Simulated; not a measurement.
# How long does PBE0 take for Pt2Au?

Pt2Au has 3 atoms, and is taken here with a charge of −1 and with spin multiplicity 3, which need not be its ground state. A run at the PBE0-D4/def2-TZVPD level (129 basis functions) finished in 10 s, on 4 threads of an Arm Neoverse V2. Every run below took under a minute.

Neighbour distances: Pt–Au 2.59 Å, Pt–Pt 2.49 Å. Single points, run with an electronic-structure code. Settings: def2-TZVPD (129 functions); unrestricted; no search from other starts; core potential. Each one ran with 4 threads of an Arm Neoverse V2.
- PBE-D4 (started from an earlier run): 6.0 s; energy −374.63925 hartree
- r²SCAN-D4 (started from an earlier run): 11 s; energy −374.65856 hartree
- PBE0-D4: 10 s; energy −374.46100 hartree

No ratio to PBE-D4 is drawn for r²SCAN-D4 or PBE0-D4, because of different settings or a start from an earlier run. The highest filled level lies above zero in at least one run, where the extra charge is then held only by the finite basis. ⟨S²⟩ of the unrestricted determinant reaches 2.47, against 2.00 for a pure spin state.

The PBE0-D4 run was launched with `dft run in.yaml --threads 4 --pin off --events-out ev --progress --plain --max-ram 3916MiB`.

Each time is the wall time of a single run on a host shared with other jobs, which makes it rough. The program was a development build of December 2026, and later builds may differ in speed. Results belong to these settings; their convergence is not shown here.
